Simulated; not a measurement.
# How long does CCSD(T) take for C2H4SnZn?

C2H4SnZn has 8 atoms, and is taken here as neutral and with spin multiplicity 1. A run at the CCSD(T)/def2-SVP level (105 basis functions) finished in 21 s, on 2 threads of an Arm Neoverse V1. Every run below took under a minute.

Neighbour distances include: Zn–Sn 2.74 Å, Sn–C 2.20 Å, C–C 1.34 Å, Sn–H 1.79 Å. Single points, computed with an electronic-structure code. Settings: core potential. Each one ran with 2 threads of an Arm Neoverse V1.

| Method | Basis | Energy (hartree) | Correlation energy (hartree) | HOMO–LUMO gap (eV) | Dipole (D) | Wall time | Notes |
| --- | --- | --- | --- | --- | --- | --- | --- |
| PBE0 | def2-TZVPD (217 functions) | −2071.95050 | – | 3.39 | 2.22 | 12 s | also forces |
| MP2 | def2-TZVPP (232 functions) | −2070.66800 | −1.47775 | – | – | 12 s | 11 frozen orbitals |
| CCSD(T) | def2-SVP (105 functions) | −2069.62817 | −0.77726 | – | – | 21 s | 11 frozen orbitals |

No ratio to PBE0/def2-TZVPD is drawn for MP2/def2-TZVPP or CCSD(T)/def2-SVP, since the runs differ in settings.

Another geometry was used too. Neighbour distances include: Zn–Sn 2.49 Å, Sn–C 2.22 Å, C–C 1.32 Å, Sn–H 1.78 Å. Single point, run with an electronic-structure code. Settings: def2-SVP (105 functions); no search from other starts; core potential. r²SCAN-D4 took 2.4 s on 2 threads of an Arm Neoverse V1. Result: energy −2071.94072 hartree.

The CCSD(T)/def2-SVP run was launched with `dft run input.yaml --threads 2 --pin off --max-ram 4350MiB --events-out events.jsonl --progress --plain --runs-dir runs`.

Each time is the wall time of a single run on a shared host, where other jobs can slow it. The program was a development build of December 2026, and later builds may differ in speed. Unless noted, its times include a search for a lower state from other starts. The results hold for the settings shown, and need not be converged.
